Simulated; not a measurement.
# Timings for C6H6SSe: r²SCAN, CCSD(T) and more

C6H6SSe (SMILES C=CC1=CCC(=S)[Se]1) has 14 atoms, and is taken here as neutral and with spin multiplicity 1. A run at the CCSD(T)/def2-SVP level (164 basis functions) took 59 s, on 4 threads of an Arm Neoverse V2. Every run below took under a minute.

Neighbour distances: C–Se 1.90 to 1.92 Å, C–S 1.63 Å, C–C 1.34 to 1.52 Å, C–H 1.09 to 1.11 Å. Single points, run with an electronic-structure code. Each run used 4 threads of an Arm Neoverse V2.

| Method | Basis | Energy (hartree) | Correlation energy (hartree) | Wall time | Notes |
| --- | --- | --- | --- | --- | --- |
| MP2 | def2-TZVPP (360 functions) | −3029.51129 | −1.40135 | 18 s | 20 frozen orbitals |
| CCSD(T) | def2-SVP (164 functions) | −3028.67620 | −1.25738 | 59 s | 20 frozen orbitals |

No ratio is drawn from the two times, since the runs differ in settings.

Another geometry was used too. Neighbour distances: C–Se 1.89 to 1.93 Å, C–S 1.62 Å, C–C 1.33 to 1.50 Å, C–H 1.08 to 1.10 Å. Single point, computed with an electronic-structure code. Settings: def2-SVP (164 functions); no search from other starts. r²SCAN-D4 took 2.2 s on 4 threads of an Arm Neoverse V2. Result: energy −3031.19591 hartree.

The CCSD(T)/def2-SVP run was launched with `dft run input.yaml --threads 4 --pin off --max-ram 7830MiB --events-out events.jsonl --progress --plain --runs-dir runs`.

Each time is the wall time of a single run on a shared host, where other jobs can slow it. The program was a development build of December 2026, and later builds may differ in speed. Unless noted, its times include a search for a lower state from other starts. The results hold for the settings shown, and need not be converged.
